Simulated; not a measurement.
# The cost of calculations on CH3LiNTe

CH3LiNTe has 7 atoms, and is taken here with a charge of +1 and with spin multiplicity 1. A run at the CCSD(T)/def2-TZVPP level (173 basis functions) finished in 50 s, on 2 threads of an Arm Neoverse V2.

Neighbour distances include: Li–Te 2.78 Å, C–N 1.14 Å, Li–N 1.94 Å, Te–H 1.66 Å. Single points, computed with an electronic-structure code. Settings: def2-TZVPP (173 functions); core potential. Hardware for each run: 2 threads of an Arm Neoverse V2.

| Method | Energy (hartree) | Correlation energy (hartree) | HOMO–LUMO gap (eV) | Wall time | Notes |
| --- | --- | --- | --- | --- | --- |
| PBE-D4 | −369.89555 | – | – | 1.5 s |  |
| r²SCAN-D4 | −370.08552 | – | – | 2.9 s |  |
| B3LYP-D4 | −370.15155 | – | – | 1.8 s |  |
| PBE0-D4 | −369.92000 | – | 6.49 | 1.8 s |  |
| ωB97M-V | −369.96995 | – | – | 7.0 s |  |
| CCSD(T) | −369.26540 | −0.87532 | – | 50 s | 6 frozen orbitals |

At the same numerical settings on the same kind of machine, r²SCAN-D4 took about 1.9 times as long as PBE-D4, ωB97M-V about 4.7 times and CCSD(T) about 33 times.

The CCSD(T) run was launched with `dft run in.yaml --threads 2 --pin off --events-out ev --progress --plain --max-ram 4352MiB`.

Each time is the wall time of a single run on a shared host, where other jobs can slow it. The program was a development build of December 2026, and later builds may differ in speed. Unless noted, its times include a search for a lower state from other starts. Results belong to these settings; their convergence is not shown here.
